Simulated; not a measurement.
# Timings for TaSe2: PBE, RPA@PBE and more

TaSe2 has 3 atoms, and is taken here with a charge of +1 and with spin multiplicity 5, which need not be its ground state. A run at the RPA@PBE/def2-TZVP level (136 basis functions) needed 3.4 s, on 4 threads of an AMD EPYC 7B13 (Zen 3), building on an earlier run. Every run below took under ten seconds.

Neighbour distances: Ta–Se 2.30 to 2.56 Å. Single points, run with an electronic-structure code. Settings: def2-TZVP (136 functions); unrestricted; no search from other starts; core potential; started from an earlier run. Hardware for each run: 4 threads of an AMD EPYC 7B13 (Zen 3).

| Method | Energy (hartree) | Correlation energy (hartree) | Wall time | Notes |
| --- | --- | --- | --- | --- |
| PBE-D4 | −4859.12068 | – | 2.1 s |  |
| B97M-V | −4858.91544 | – | 8.5 s |  |
| r²SCAN-D4 | −4859.80745 | – | 6.0 s |  |
| CAM-B3LYP-D4 | −4859.97893 | – | 5.5 s |  |
| LC-ωPBE | −4859.11884 | – | 6.5 s |  |
| PBE0-D4 | −4859.22075 | – | 4.0 s |  |
| PBE-QIDH | −4858.45953 | – | 6.5 s | 18 frozen orbitals |
| RPA@PBE | −4856.90965 | −1.16400 | 3.4 s | 18 frozen orbitals |

No ratio to PBE-D4 is drawn for the higher levels, because of a start from an earlier run.

The RPA@PBE run was launched with `dft run in.yaml --threads 4 --pin off --events-out ev --progress --plain --max-ram 3916MiB`.

Times are wall-clock times, each measured once on a shared host, where other jobs can slow it. The times of the program are those of a development build of December 2026. Results belong to these settings; their convergence is not shown here.
